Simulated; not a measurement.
# GaP2H at 12 levels of theory: results, times and hardware

GaP2H has 4 atoms, and is taken here with a charge of +1 and with spin multiplicity 4, which need not be its ground state. A run at the CCSDT(Q)/cc-pVDZ level (68 basis functions) finished in 2.3 min, on 1 thread of an Arm Neoverse V1. Every run below took under five minutes.

Neighbour distances: Ga–P 2.18 to 2.22 Å, P–H 1.43 Å. Single points, run with an electronic-structure code. Hardware for each run: 1 thread of an Arm Neoverse V1.

| Method | Basis | Energy (hartree) | Correlation energy (hartree) | Wall time | Notes |
| --- | --- | --- | --- | --- | --- |
| BLYP | cc-pVDZ (68 functions) | −2607.85298 | – | 4.6 s | unrestricted |
| PBE | cc-pVDZ (68 functions) | −2607.17340 | – | 4.7 s | unrestricted |
| r²SCAN | cc-pVDZ (68 functions) | −2607.71473 | – | 11 s | unrestricted |
| HF | cc-pVDZ (68 functions) | −2605.00331 | – | 4.2 s | unrestricted |
| B3LYP | cc-pVDZ (68 functions) | −2607.86373 | – | 4.3 s | unrestricted |
| PBE0 | cc-pVDZ (68 functions) | −2607.27246 | – | 4.8 s | unrestricted |
| ωB97M-V | cc-pVDZ (68 functions) | −2607.63355 | – | 24 s | unrestricted |
| B2PLYP | cc-pVDZ (68 functions) | −2607.10180 | – | 6.0 s | 24 frozen orbitals; unrestricted |
| RPA@PBE | cc-pVDZ (68 functions) | −2605.37424 | −0.40997 | 7.5 s | 24 frozen orbitals; unrestricted |
| CCSD(T) | cc-pVDZ (68 functions) | −2605.26045 | −0.25714 | 10 s | 24 frozen orbitals; unrestricted |
| CCSDT | 6-31G (57 functions) | −2604.72385 | −0.12594 | 55 s | 24 frozen orbitals; restricted open-shell |
| CCSDT(Q) | cc-pVDZ (68 functions) | −2605.26286 | −0.25954 | 2.3 min | 24 frozen orbitals; unrestricted |

No ratio to PBE/cc-pVDZ is drawn for the higher levels, because of different settings or searches for a lower state. CCSDT(Q)/cc-pVDZ lies 2.41 millihartree below CCSD(T)/cc-pVDZ.

The CCSDT(Q)/cc-pVDZ run was launched with `dft run in.yaml --threads 1 --pin off --events-out ev --progress --plain --max-ram 2393MiB`.

Each time is the wall time of a single run on a shared host, where other jobs can slow it. The times of the program are those of a development build of December 2026. Unless noted, its times include a search for a lower state from other starts. The results hold for the settings shown, and need not be converged.
